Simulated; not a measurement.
How long does r²SCAN take for AlSi23HO48?

The system is a supercell of composition AlSi23HO48 with a charge of +1 per cell. A run at the r²SCAN level (73 atoms, 1×1×1 k mesh) finished in 31 s, on 8 threads of an Arm Neoverse V1.

Cell: 73 atoms, edges of 10.042, 10.042 and 11.019 Å, angles of 90°, 90° and 120°, 13.18 Å³ per atom. Single points with forces, computed with an electronic-structure code. Settings: spin-polarised; total moment held. Each one ran with 8 threads of an Arm Neoverse V1.

Method  Basis                         k mesh         Gap (eV)  Largest force (eV/Å)  Net moment (μB)  Wall time  Notes
PBE     PAW (an earlier set), 420 eV  2×2×2 shifted  0.06      0.101                 1.00             2.0 min    started from an earlier run; also populations, field gradients and analysis of states
r²SCAN  PAW (an earlier set), 500 eV  1×1×1          0.15      0.412                 1.00             31 s

No cost ratio is given, since the runs differ in settings.

The r²SCAN run was launched with:
    dft run input.yaml --threads 8 --pin off --max-ram 19783MiB --backend cpu --events-out ev --progress --plain --runs-dir out

Each time is the wall time of a single run on a host shared with other jobs, which makes it rough. The program was a development build of December 2026, and later builds may differ in speed. With spin, its times can include a search for a lower state. Gaps lie between the cell's highest filled and lowest empty level on the k mesh. The 1×1×1 mesh is coarse, and a denser one would cost more. The results hold for the settings shown, and need not be converged.
